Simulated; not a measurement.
# The cost of calculations on SnSiPH7F

SnSiPH7F has 11 atoms, and is taken here with a charge of +1 and with spin multiplicity 1. A run at the r²SCAN-D4/def2-SVP level (111 basis functions) finished in 1.4 s, on 2 threads of an Intel Xeon Platinum 8375C (Ice Lake). Every run below took under ten seconds.

Neighbour distances include: Sn–P 2.69 Å, Si–F 1.70 Å, Sn–H 1.85 Å, P–H 1.38 to 1.39 Å. No bond of normal length joins SiH3F and SnPH4, which come within 2.54 Å. Single points, computed with an electronic-structure code. Each run used 2 threads of an Intel Xeon Platinum 8375C (Ice Lake).

| Method | Basis | Energy (hartree) | HOMO–LUMO gap (eV) | Wall time | Notes |
| --- | --- | --- | --- | --- | --- |
| r²SCAN-D4 | def2-SVP (111 functions) | −948.67560 | 3.51 | 1.4 s | no search from other starts; core potential |
| HF | STO-3G (57 functions) | −6687.78001 | – | 0.50 s |  |

No cost ratio is given, since the runs differ in settings.

The r²SCAN-D4/def2-SVP run was launched with `dft run input.yaml --threads 2 --pin off --max-ram 4350MiB --events-out events.jsonl --progress --plain --runs-dir runs`.

Each time is the wall time of a single run on a shared host, where other jobs can slow it. The program was a development build of December 2026, and later builds may differ in speed. Unless noted, its times include a search for a lower state from other starts. The results hold for the settings shown, and need not be converged.
